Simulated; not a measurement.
# Timings for C4H13ClMoO5: LDA and LC-ωPBE

C4H13ClMoO5 has 24 atoms, and is taken here with a charge of −1 and with spin multiplicity 2. A run at the LC-ωPBE/def2-TZVP level (434 basis functions) took 13 s, on one NVIDIA H100 GPU and 11 threads of an AMD EPYC 7R13 (Zen 3). Every run below took under a minute.

Neighbour distances include: Mo–Cl 2.46 Å, Mo–O 1.84 to 1.92 Å, C–O 1.39 to 1.40 Å, O–H 0.96 Å. Single points, run with an electronic-structure code. Settings: core potential. Hardware for each run: one NVIDIA H100 GPU and 11 threads of an AMD EPYC 7R13 (Zen 3).

| Method | Basis | Energy (hartree) | Wall time | Notes |
| --- | --- | --- | --- | --- |
| LDA | def2-TZVPP (559 functions) | −1059.48021 | 2.8 s | restricted open-shell; no search from other starts |
| LC-ωPBE | def2-TZVP (434 functions) | −1064.77537 | 13 s | unrestricted |

No ratio is drawn from the two times, since the runs differ in settings.

The LC-ωPBE/def2-TZVP run was launched with `dft run in.yaml --threads 11 --pin off --events-out ev --progress --plain --max-ram 174080MiB --backend cuda --devices 0, --max-vram 75GiB`.

Times are wall-clock times, each measured once on a host shared with other jobs, which makes it rough. The times of the program are those of a development build of December 2026. Unless noted, its times include a search for a lower state from other starts. Results belong to these settings; their convergence is not shown here.
